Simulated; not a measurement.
# The cost of calculations on C2H2K

C2H2K has 5 atoms, and is taken here with a charge of −1 and with spin multiplicity 1. A run at the CCSD(T)/def2-TZVPPD level (144 basis functions) finished in 13 s, on 1 thread of an Arm Neoverse V2.

Neighbour distances: K–C 2.73 to 3.36 Å, C–C 1.24 Å, K–H 2.46 Å, C–H 1.08 Å. Single points, computed with an electronic-structure code. Each run used 1 thread of an Arm Neoverse V2.

| Method | Basis | Energy (hartree) | Correlation energy (hartree) | HOMO–LUMO gap (eV) | Wall time | Notes |
| --- | --- | --- | --- | --- | --- | --- |
| PBE0 | def2-TZVPD (128 functions) | −677.00590 | – | 3.51 | 3.6 s | also forces |
| CCSD(T) | def2-TZVPPD (144 functions) | −676.53066 | −0.55096 | – | 13 s | 7 frozen orbitals |

No ratio is drawn from the two times, since the runs differ in settings.

Another geometry was used too. Neighbour distances: K–C 2.53 to 3.01 Å, C–C 1.22 Å, K–H 1.87 Å, C–H 1.08 Å. Single point, run with an electronic-structure code. Settings: def2-SVPD (83 functions); no search from other starts. r²SCAN-D4 took 2.5 s on 1 thread of an Arm Neoverse V2. Result: energy −676.99496 hartree.

The CCSD(T)/def2-TZVPPD run was launched with `dft run input.yaml --threads 1 --pin off --max-ram 2610MiB --events-out events.jsonl --progress --plain --runs-dir runs`.

Each time is the wall time of a single run on a host shared with other jobs, which makes it rough. The times of the program are those of a development build of December 2026. Unless noted, its times include a search for a lower state from other starts. Results belong to these settings; their convergence is not shown here.
